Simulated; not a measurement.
# C2H7LiO2Si: results and run times by method

C2H7LiO2Si has 13 atoms, and is taken here as neutral and with spin multiplicity 3, which need not be its ground state. A run at the PBE0/def2-SVPD level (178 basis functions) finished in 88 s, on 2 threads of an AMD EPYC (Zen 3).

Neighbour distances include: Si–O 1.62 to 1.79 Å, Si–C 1.89 Å, Li–Si 2.44 Å, Li–O 1.75 to 1.89 Å. Single point, run with an electronic-structure code. Settings: def2-SVPD (178 functions); unrestricted. PBE0 took 88 s on 2 threads of an AMD EPYC (Zen 3). Result: energy −527.21919 hartree.

Another geometry was used too. Neighbour distances include: Si–O 1.57 to 1.74 Å, Si–C 1.90 Å, Li–Si 2.48 Å, Li–O 1.72 to 1.97 Å. Single point, run with an electronic-structure code. Settings: def2-SVP (118 functions); unrestricted; no search from other starts. r²SCAN-D4 took 19 s on 2 threads of an AMD EPYC (Zen 3). Result: energy −527.44232 hartree.

The PBE0/def2-SVPD run was launched with `dft run input.yaml --threads 2 --pin off --max-ram 4350MiB --events-out events.jsonl --progress --plain --runs-dir runs`.

Times are wall-clock times, each measured once on a host shared with other jobs, which makes it rough. The program was a development build of December 2026, and later builds may differ in speed. Unless noted, its times include a search for a lower state from other starts. Results belong to these settings; their convergence is not shown here.
